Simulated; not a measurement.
# Timings for As2Te3: PBEsol and r²SCAN

The system is a crystal of composition As2Te3. A relaxation of cell and atoms at the r²SCAN+rVV10 level (10 atoms, 6×6×2 k mesh) needed 1.8 min, on 4 threads of an Arm Neoverse V1. Every run below took under five minutes.

Starting cell: 10 atoms, space group P6_3/mmc, edges of 4.005, 4.005 and 20.005 Å, angles of 90°, 90° and 120°, 27.78 Å³ per atom. Relaxation of cell and atoms, run with an electronic-structure code. Settings: plane waves to 500 eV with PAW; a 6×6×2 k mesh; no spin polarisation. r²SCAN+rVV10 took 1.8 min on 4 threads of an Arm Neoverse V1. Result: relaxed volume 28.77 Å³/atom, gap 0.46 eV.

Starting cell: 10 atoms, space group P6_3/mmc, edges of 4.911, 4.911 and 14.674 Å, angles of 90°, 90° and 120°, 30.65 Å³ per atom. Relaxation of cell and atoms, computed with an electronic-structure code. Settings: plane waves to 420 eV with PAW; a 6×6×2 k mesh; no spin polarisation. PBEsol took 2.0 min on 4 threads of an Arm Neoverse V1. Result: relaxed volume 27.78 Å³/atom, gap 0.20 eV.

The r²SCAN+rVV10 run was launched with `dft run input.yaml --threads 4 --pin off --max-ram 4608MiB --backend cpu --events-out ev --progress --plain --runs-dir out`.

Each time is the wall time of a single run on a host shared with other jobs, which makes it rough. The program was a development build of December 2026, and later builds may differ in speed. Gaps are read on the k mesh, which can miss the band edges. The results hold for the settings shown, and need not be converged.
